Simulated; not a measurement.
# Timings for C3H10NPSi2: r²SCAN, CCSD(T) and more

C3H10NPSi2 (SMILES P[SiH2]N1C=C[SiH2]C1) has 17 atoms, and is taken here as neutral and with spin multiplicity 1. A run at the CCSD(T)/def2-SVP level (160 basis functions) needed 39 s, on 4 threads of an Arm Neoverse V1. Every run below took under a minute.

Neighbour distances include: Si–P 2.27 Å, Si–N 1.75 Å, Si–C 1.85 to 1.92 Å, C–N 1.38 to 1.47 Å. Single points, computed with an electronic-structure code. Each one ran with 4 threads of an Arm Neoverse V1.
- MP2 (def2-TZVPP, 390 functions; 19 frozen orbitals): 17 s; energy −1093.67624 hartree, correlation energy −1.09512 hartree
- CCSD(T) (def2-SVP, 160 functions; 19 frozen orbitals): 39 s; energy −1093.06692 hartree, correlation energy −1.00208 hartree

No ratio is drawn from the two times, since the runs differ in settings.

Another geometry was used too. Neighbour distances include: Si–P 2.23 Å, Si–N 1.73 Å, Si–C 1.86 to 1.92 Å, C–N 1.37 to 1.46 Å. Single point, run with an electronic-structure code. Settings: def2-SVP (160 functions); no search from other starts. r²SCAN-D4 took 2.9 s on 4 threads of an Arm Neoverse V1. Result: energy −1094.82473 hartree.

The CCSD(T)/def2-SVP run was launched with `dft run input.yaml --threads 4 --pin off --max-ram 7830MiB --events-out events.jsonl --progress --plain --runs-dir runs`.

Times are wall-clock times, each measured once on a shared host, where other jobs can slow it. The times of the program are those of a development build of December 2026. Unless noted, its times include a search for a lower state from other starts. Results belong to these settings; their convergence is not shown here.
